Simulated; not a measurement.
# What PBE and r²SCAN cost for HfBr4

The system is a crystal of composition HfBr4. A run at the r²SCAN level (10 atoms, 4×4×4 k mesh) needed 2.5 min, on 1 thread of an Intel Xeon at 2.5 GHz (Skylake/Cascade Lake). Every run below took under five minutes.

Cell: 10 atoms, space group P2/c, edges of 7.468, 8.763 and 6.661 Å, angles of 90°, 107.3° and 90°, 41.63 Å³ per atom. Single points, run with an electronic-structure code. Settings: a 4×4×4 k mesh; no spin polarisation. Hardware for each run: 1 thread of an Intel Xeon at 2.5 GHz (Skylake/Cascade Lake).

| Method | Basis | Gap (eV) | Pressure (GPa) | Largest force (eV/Å) | Wall time | Notes |
| --- | --- | --- | --- | --- | --- | --- |
| PBE | PAW, 420 eV | 3.34 | – | – | 98 s | started from an earlier run; also analysis of states |
| r²SCAN | PAW, 500 eV | 3.72 | −0.8 | 0.179 | 2.5 min | also forces and stress |

No ratio is drawn from the two times, since the runs differ in settings.

The r²SCAN run was launched with `dft run input.yaml --threads 1 --pin off --max-ram 2560MiB --backend cpu --events-out ev --progress --plain --runs-dir out`.

Each time is the wall time of a single run on a shared host, where other jobs can slow it. The times of the program are those of a development build of December 2026. Gaps are read on the k mesh, which can miss the band edges. The results hold for the settings shown, and need not be converged.
